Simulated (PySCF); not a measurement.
# What mPW1PW91 and PBE0 cost for C6H8N2OSi

C6H8N2OSi (SMILES C#Cc1nccn1[SiH2]OC) has 18 atoms, and is taken here as neutral and with spin multiplicity 1. An NMR calculation at the PBE0/pcSseg-1 level (217 basis functions) took 71 s in PySCF, on 1 thread of an Arm Neoverse N1. Every run below took under five minutes.

Neighbour distances include: Si–O 1.65 Å, Si–N 1.78 Å, C–O 1.40 Å, C–N 1.32 to 1.38 Å. NMR calculations, run with PySCF 2.14.0 (with in-house routines). Settings: pcSseg-1 (217 functions); density fitting. Each run used 1 thread of an Arm Neoverse N1.
- PBE0 (continuum solvent, tetrahydrofuran): 71 s; mean C shielding 80.9 ppm, mean H shielding 26.09 ppm, HOMO–LUMO gap 5.77 eV
- mPW1PW91: 71 s; mean C shielding 80.7 ppm, mean H shielding 26.34 ppm, HOMO–LUMO gap 5.77 eV

No cost ratio is given, since the runs differ in settings.

Each time is the wall time of a single run on a host shared with other jobs, which makes it rough. Results belong to these settings; their convergence is not shown here.
